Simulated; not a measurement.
Timings for C3H2OS: PBE, CCSD(T) and more

C3H2OS (SMILES C#C.O=C=S) has 7 atoms, and is taken here as neutral and with spin multiplicity 1. A run at the CCSD(T)/def2-TZVPPD level (236 basis functions) needed 1.7 min, on 4 threads of an Arm Neoverse V1.

Neighbour distances: C–S 1.56 Å, C–O 1.15 Å, C–C 1.20 Å, C–H 1.06 Å. No bond of normal length joins C2H2 and COS, which come within 3.22 Å. Single points, run with an electronic-structure code. Each one ran with 4 threads of an Arm Neoverse V1.

Method     Basis                        Energy (hartree)  Correlation energy (hartree)  HOMO–LUMO gap (eV)  Wall time  Notes
BLYP-D4    def2-TZVPPD (236 functions)  −588.93901        –                             –                   2.3 s
PBE-D4     def2-TZVPPD (236 functions)  −588.57609        –                             –                   1.8 s
B97M-V     def2-TZVPPD (236 functions)  −588.84458        –                             –                   7.0 s
r²SCAN-D4  def2-TZVPPD (236 functions)  −588.83226        –                             –                   3.7 s
HF         STO-3G (31 functions)        −580.25692        –                             –                   0.10 s
B3LYP-D4   def2-TZVPPD (236 functions)  −588.99328        –                             –                   3.0 s
PBE0-D4    def2-TZVPPD (236 functions)  −588.60034        –                             7.56                2.8 s
ωB97M-V    def2-TZVPPD (236 functions)  −588.88147        –                             –                   8.0 s
B2PLYP     def2-TZVPPD (236 functions)  −588.69897        –                             –                   6.5 s      9 frozen orbitals
MP2        def2-QZVPPD (400 functions)  −588.12860        −0.91726                      –                   14 s       9 frozen orbitals
CCSD(T)    def2-TZVPPD (236 functions)  −588.11394        −0.92099                      –                   1.7 min    9 frozen orbitals

On like hardware and at like settings, ωB97M-V/def2-TZVPPD took about 4.5 times as long as PBE-D4/def2-TZVPPD, B2PLYP/def2-TZVPPD about 3.6 times and CCSD(T)/def2-TZVPPD about 58 times. No ratio to PBE-D4/def2-TZVPPD is drawn for MP2/def2-QZVPPD, since the runs differ in settings.

The CCSD(T)/def2-TZVPPD run was launched with:
    dft run in.yaml --threads 4 --pin off --events-out ev --progress --plain --max-ram 9574MiB

Times are wall-clock times, each measured once on a host shared with other jobs, which makes it rough. The times of the program are those of a development build of December 2026. Unless noted, its times include a search for a lower state from other starts. The results hold for the settings shown, and need not be converged.
